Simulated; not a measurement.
# What B97 and PBE-QIDH cost for C9H17GeNSi

C9H17GeNSi (SMILES C[Si](C)(C)[N]([GeH3])c1ccccc1) has 29 atoms, and is taken here as neutral and with spin multiplicity 3, which need not be its ground state. A run at the PBE-QIDH/cc-pVDZ level (270 basis functions) took 20 s, on 11 threads of an AMD EPYC 7R13 (Zen 3). Every run below took under a minute.

Neighbour distances include: Ge–N 1.85 Å, Si–N 1.75 Å, Si–C 1.87 Å, C–N 1.40 Å. Single points, run with an electronic-structure code. Settings: unrestricted.
- B97 (cc-pVTZ-DK, 615 functions; no search from other starts; also forces): 8.5 s on one NVIDIA H100 GPU and 11 threads of an AMD EPYC 7R13 (Zen 3); energy −2796.79791 hartree, dipole 1.97 D
- PBE-QIDH (cc-pVDZ, 270 functions; 24 frozen orbitals; density fitting): 20 s on 11 threads of an AMD EPYC 7R13 (Zen 3); energy −2772.81795 hartree

No ratio is drawn from the two times, since the runs differ in hardware and settings. ⟨S²⟩ of the unrestricted determinant reaches 2.17, against 2.00 for a pure spin state.

The PBE-QIDH/cc-pVDZ run was launched with `dft run in.yaml --threads 11 --pin off --events-out ev --progress --plain --max-ram 174080MiB --backend cpu`.

Each time is the wall time of a single run on a host shared with other jobs, which makes it rough. The program was a development build of December 2026, and later builds may differ in speed. Unless noted, its times include a search for a lower state from other starts. Results belong to these settings; their convergence is not shown here.
